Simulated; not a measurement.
# How long does CCSD(T) take for C2HBS?

C2HBS (SMILES B=C=C=S) has 5 atoms, and is taken here as neutral and with spin multiplicity 1. A run at the CCSD(T)/def2-TZVPP level (149 basis functions) finished in 4.8 s, on 2 threads of an Arm Neoverse V1.

Neighbour distances: C–S 1.56 Å, C–C 1.28 Å, B–C 1.35 Å, B–H 1.17 Å. Single points, computed with an electronic-structure code. Hardware for each run: 2 threads of an Arm Neoverse V1.

| Method | Basis | Energy (hartree) | Correlation energy (hartree) | HOMO–LUMO gap (eV) | Dipole (D) | Wall time | Notes |
| --- | --- | --- | --- | --- | --- | --- | --- |
| PBE0 | def2-TZVPD (166 functions) | −499.55317 | – | 4.85 | 1.57 | 3.3 s | also forces |
| CCSD(T) | def2-TZVPP (149 functions) | −499.10676 | −0.61303 | – | – | 4.8 s | 8 frozen orbitals |

No ratio is drawn from the two times, since the runs differ in settings.

Another geometry was used too. Neighbour distances: C–S 1.56 Å, C–C 1.27 Å, B–C 1.37 Å, B–H 1.14 Å. Single point, computed with an electronic-structure code. Settings: def2-SVP (65 functions); no search from other starts. r²SCAN-D4 took 0.91 s on 2 threads of an Arm Neoverse V1. Result: energy −499.49087 hartree.

The CCSD(T)/def2-TZVPP run was launched with `dft run input.yaml --threads 2 --pin off --max-ram 4350MiB --events-out events.jsonl --progress --plain --runs-dir runs`.

Times are wall-clock times, each measured once on a host shared with other jobs, which makes it rough. The times of the program are those of a development build of December 2026. Unless noted, its times include a search for a lower state from other starts. Results belong to these settings; their convergence is not shown here.
